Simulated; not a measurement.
# Be2: results and run times by method

Be2 has 2 atoms, and is taken here with a charge of +1 and with spin multiplicity 2. A run at the CCSDT/cc-pVQZ level (110 basis functions) took 3.1 min, on 1 thread of an Arm Neoverse V2.

Neighbour distances: Be–Be 2.15 Å. Single points, run with an electronic-structure code. Settings: unrestricted. Each run used 1 thread of an Arm Neoverse V2.

| Method | Basis | Energy (hartree) | Correlation energy (hartree) | Wall time | Notes |
| --- | --- | --- | --- | --- | --- |
| LDA | cc-pVQZ (110 functions) | −28.65264 | – | 0.63 s |  |
| PBE | cc-pVQZ (110 functions) | −29.01708 | – | 1.1 s |  |
| B97M-V | cc-pVQZ (110 functions) | −29.12481 | – | 3.6 s |  |
| r²SCAN | cc-pVQZ (110 functions) | −29.06218 | – | 3.5 s |  |
| HF | cc-pVQZ (110 functions) | −28.91921 | – | 0.51 s |  |
| B3LYP | cc-pVQZ (110 functions) | −29.09470 | – | 1.3 s |  |
| PBE0 | cc-pVQZ (110 functions) | −29.02852 | – | 1.1 s |  |
| ωB97M-V | cc-pVQZ (110 functions) | −29.06410 | – | 3.4 s |  |
| B2PLYP | cc-pVQZ (110 functions) | −29.04605 | – | 1.7 s | 2 frozen orbitals |
| RPA@PBE | cc-pVQZ (110 functions) | −29.03558 | −0.12752 | 1.9 s | 2 frozen orbitals |
| CCSD(T) | cc-pVQZ (110 functions) | −28.96899 | −0.04978 | 4.7 s | 2 frozen orbitals |
| CCSDT | cc-pVQZ (110 functions) | −28.96947 | −0.05026 | 3.1 min | 2 frozen orbitals |
| CCSDT(Q) | def2-SVPD (24 functions) | −28.91805 | −0.03696 | 1.3 s | 2 frozen orbitals |

No ratio to PBE/cc-pVQZ is drawn for the higher levels, because of different settings or searches for a lower state. ⟨S²⟩ of the unrestricted determinant reaches 0.93, against 0.75 for a pure spin state. CCSDT/cc-pVQZ lies 0.48 millihartree below CCSD(T)/cc-pVQZ. The T1 diagnostic reaches 0.072, so coupled cluster is less dependable here than usual.

The CCSDT/cc-pVQZ run was launched with `dft run in.yaml --threads 1 --pin off --events-out ev --progress --plain --max-ram 2393MiB`.

Times are wall-clock times, each measured once on a shared host, where other jobs can slow it. The program was a development build of December 2026, and later builds may differ in speed. Unless noted, its times include a search for a lower state from other starts. Results belong to these settings; their convergence is not shown here.
